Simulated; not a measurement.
# Timings for CH5BS2: B97M-V, MP2 and more

CH5BS2 has 9 atoms, and is taken here with a charge of +1 and with spin multiplicity 2. A run at the MP2/6-31++G** level (110 basis functions) finished in 9.0 s, on 2 threads of an Intel Xeon Platinum 8259CL (Cascade Lake). Every run below took under five minutes.

Neighbour distances include: C–S 1.81 Å, B–S 1.77 to 1.79 Å, S–H 1.35 Å, C–H 1.09 Å. Single points with forces, computed with an electronic-structure code. Each run used 2 threads of an Intel Xeon Platinum 8259CL (Cascade Lake).
- B97M-V (def2-TZVPD, 211 functions; restricted open-shell): 2.5 min; energy −861.92254 hartree
- ωB97 (def2-TZVPP, 216 functions; unrestricted; density fitting): 69 s; energy −862.08161 hartree
- MP2 (6-31++G**, 110 functions; 12 frozen orbitals; unrestricted): 9.0 s; energy −860.70311 hartree, correlation energy −0.46910 hartree

No ratio to B97M-V/def2-TZVPD is drawn for ωB97/def2-TZVPP or MP2/6-31++G**, since the runs differ in settings.

The MP2/6-31++G** run was launched with `dft run in.yaml --threads 2 --pin off --events-out ev --progress --plain --max-ram 4352MiB`.

Times are wall-clock times, each measured once on a host shared with other jobs, which makes it rough. The program was a development build of December 2026, and later builds may differ in speed. Unless noted, its times include a search for a lower state from other starts. The results hold for the settings shown, and need not be converged.
